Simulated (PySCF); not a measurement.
# How long does PBE0 take for C6H7BrN2S?

C6H7BrN2S (SMILES CSc1nnc(Br)cc1C) has 17 atoms, and is taken here as neutral and with spin multiplicity 1. An NMR calculation at the PBE0/pcSseg-1 level (236 basis functions) needed 59 s in PySCF, on 1 thread of an Arm Neoverse V1.

Neighbour distances include: C–Br 1.89 Å, C–S 1.75 to 1.80 Å, N–N 1.32 Å, C–N 1.31 to 1.32 Å. NMR calculations, run with PySCF 2.14.0 (with in-house routines). Settings: pcSseg-1 (236 functions); density fitting. Each run used 1 thread of an Arm Neoverse V1.

| Method | Mean C shielding (ppm) | Mean H shielding (ppm) | HOMO–LUMO gap (eV) | Wall time | Notes |
| --- | --- | --- | --- | --- | --- |
| KT3 | 83.2 | 28.37 | 3.35 | 69 s |  |
| PBE0 | 75.6 | 27.98 | 5.17 | 59 s | continuum solvent, methanol |

No ratio is drawn from the two times, since the runs differ in settings.

Times are wall-clock times, each measured once on a shared host, where other jobs can slow it. Results belong to these settings; their convergence is not shown here.
